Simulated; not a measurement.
Timings for B5NH7: PBE, CCSD(T) and more

B5NH7 has 13 atoms, and is taken here with a charge of −1 and with spin multiplicity 1. A run at the CCSD(T)/def2-SVPD level (176 basis functions) took 19 s, on 4 threads of an Intel Xeon at 2.6 GHz, building on an earlier run. Every run below took under a minute.

Neighbour distances: B–N 1.60 Å, B–B 1.65 to 1.86 Å, N–H 1.02 Å, B–H 1.21 Å. Single points, run with an electronic-structure code. Settings: no search from other starts. Each run used 4 threads of an Intel Xeon at 2.6 GHz.

Method     Basis                       Energy (hartree)  Correlation energy (hartree)  HOMO–LUMO gap (eV)  Wall time  Notes
PBE-D4     def2-TZVPD (285 functions)  −182.99718        –                             0.72                3.2 s      started from an earlier run; also forces
r²SCAN-D4  def2-TZVPD (285 functions)  −183.14855        –                             1.36                4.1 s      started from an earlier run
HF         STO-3G (37 functions)       −179.42358        –                             14.47               0.15 s
B3LYP-D4   def2-TZVPD (285 functions)  −183.28878        –                             1.71                3.3 s      started from an earlier run
HSE06-D4   def2-TZVPD (285 functions)  −183.01602        –                             1.47                3.6 s      started from an earlier run
PBE0-D4    def2-TZVPD (285 functions)  −183.03001        –                             2.17                3.8 s      started from an earlier run
MP2        def2-TZVPD (285 functions)  −182.70070        −0.80200                      –                   4.2 s      6 frozen orbitals; started from an earlier run
CCSD(T)    def2-SVPD (176 functions)   −182.49507        −0.78046                      –                   19 s       6 frozen orbitals; started from an earlier run

No ratio to PBE-D4/def2-TZVPD is drawn for the higher levels, since the runs differ in settings. The highest filled level lies above zero in at least one run, where the extra charge is then held only by the finite basis.

The CCSD(T)/def2-SVPD run was launched with:
    dft run in.yaml --threads 4 --pin off --events-out ev --progress --plain --max-ram 4787MiB

Each time is the wall time of a single run on a shared host, where other jobs can slow it. The times of the program are those of a development build of December 2026. Results belong to these settings; their convergence is not shown here.
